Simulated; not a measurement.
# InAs2: results and run times by method

InAs2 has 3 atoms, and is taken here as neutral and with spin multiplicity 2. A run at the PBE0-D4/def2-TZVPD level (164 basis functions) finished in 7.5 s, on 4 threads of an Arm Neoverse V1, building on an earlier run. Every run below took under ten seconds.

Neighbour distances: In–As 2.75 Å, As–As 2.27 Å. Single points, run with an electronic-structure code. Settings: def2-TZVPD (164 functions); unrestricted; no search from other starts; core potential; started from an earlier run. Hardware for each run: 4 threads of an Arm Neoverse V1.
- PBE-D4: 3.6 s; energy −4661.27634 hartree
- r²SCAN-D4: 9.5 s; energy −4661.98311 hartree
- PBE0-D4: 7.5 s; energy −4661.38998 hartree

No ratio to PBE-D4 is drawn for r²SCAN-D4 or PBE0-D4, because of a start from an earlier run.

The PBE0-D4 run was launched with `dft run in.yaml --threads 4 --pin off --events-out ev --progress --plain --max-ram 3916MiB`.

Times are wall-clock times, each measured once on a shared host, where other jobs can slow it. The times of the program are those of a development build of December 2026. The results hold for the settings shown, and need not be converged.
